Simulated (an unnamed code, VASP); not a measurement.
# The cost of calculations on RhBiTe

The system is a crystal of composition RhBiTe. A relaxation of cell and atoms at the r²SCAN+rVV10 level (6 atoms, 6×6×2 k mesh) finished in 2.2 min in the unnamed code, on 2 threads of an Arm Neoverse V2.

Starting cell: 6 atoms, space group Pmmn, edges of 3.914, 4.181 and 10.657 Å, angles of 90°, 29.07 Å³ per atom. Relaxation of cell and atoms, computed with the unnamed code. Further output: fields on a grid. Settings: plane waves to 500 eV with PAW; a 6×6×2 k mesh; no spin polarisation. r²SCAN+rVV10 took 2.2 min on 2 threads of an Arm Neoverse V2. Result: relaxed volume 29.68 Å³/atom, no gap.

The cell is the same as at the start above. Single point with forces, stress and fields on a grid, computed with VASP 6.6.1. Settings: plane waves to 500 eV with PAW (Bi_d, Rh_pv, Te); a 6×6×2 k mesh; no spin polarisation; PBEsol, with 1 MPI rank on an Intel Xeon. Result: no gap, pressure 0.1 GPa, largest force 0.021 eV/Å.

The r²SCAN+rVV10 run was launched with `dft run input.yaml --threads 2 --pin off --max-ram 2211MiB --backend cpu --events-out ev --progress --plain --runs-dir out`.

Times are wall-clock times, each measured once on a host shared with other jobs, which makes it rough. The unnamed code was a development build of December 2026, and later builds may differ in speed. Results belong to these settings; their convergence is not shown here.
